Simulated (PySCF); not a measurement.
# How long does B3LYP take for C3H3F2GeN?

C3H3F2GeN (SMILES N#CC(F)=[CH][GeH2][F]) has 10 atoms, and is taken here as neutral and with spin multiplicity 1. An NMR calculation at the B3LYP/pcSseg-1 level (158 basis functions) took 14 s in PySCF, on 1 thread of an Arm Neoverse V2. Every run below took under a minute.

Neighbour distances include: Ge–F 1.74 Å, Ge–C 1.94 Å, C–F 1.33 Å, C–N 1.16 Å. NMR calculations, run with PySCF 2.14.0 (with in-house routines). Settings: pcSseg-1 (158 functions); density fitting. Each run used 1 thread of an Arm Neoverse V2.
- LDA: 16 s; mean C shielding 46.6 ppm, mean H shielding 24.61 ppm, HOMO–LUMO gap 4.22 eV
- B97-D: 19 s; mean C shielding 54.3 ppm, mean H shielding 25.61 ppm, HOMO–LUMO gap 4.30 eV
- B3LYP: 14 s; mean C shielding 48.3 ppm, mean H shielding 25.64 ppm, HOMO–LUMO gap 5.90 eV
- CAM-B3LYP: 20 s; mean C shielding 49.1 ppm, mean H shielding 25.58 ppm, HOMO–LUMO gap 8.74 eV
- LC-ωPBE: 25 s; mean C shielding 53.8 ppm, mean H shielding 25.60 ppm, HOMO–LUMO gap 11.20 eV

At the same numerical settings on the same kind of machine, B3LYP took about 0.86 times as long as LDA. A ratio under one can come from fewer iterations or a quieter host.

Each time is the wall time of a single run on a shared host, where other jobs can slow it. Results belong to these settings; their convergence is not shown here.
